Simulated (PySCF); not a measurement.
# C3H11PSi2 at 2 levels of theory: results, times and hardware

C3H11PSi2 (SMILES P[SiH2][SiH2]C1CC1) has 17 atoms, and is taken here as neutral and with spin multiplicity 1. An NMR calculation at the PBE0/pcSseg-1 level (178 basis functions) needed 37 s in PySCF, on 1 thread of an Intel Xeon at 2.5 GHz. Every run below took under a minute.

Neighbour distances include: Si–P 2.27 Å, Si–Si 2.35 Å, Si–C 1.87 Å, C–C 1.49 to 1.51 Å. NMR calculations, run with PySCF 2.14.0 (with in-house routines). Settings: pcSseg-1 (178 functions); density fitting. Hardware for each run: 1 thread of an Intel Xeon at 2.5 GHz.

| Method | Mean C shielding (ppm) | Mean H shielding (ppm) | HOMO–LUMO gap (eV) | Wall time | Notes |
| --- | --- | --- | --- | --- | --- |
| CAM-B3LYP | 183.5 | 29.48 | 9.64 | 48 s |  |
| PBE0 | 185.2 | 29.27 | 7.45 | 37 s | continuum solvent, tetrahydrofuran |

No ratio is drawn from the two times, since the runs differ in settings.

Each time is the wall time of a single run on a host shared with other jobs, which makes it rough. The results hold for the settings shown, and need not be converged.
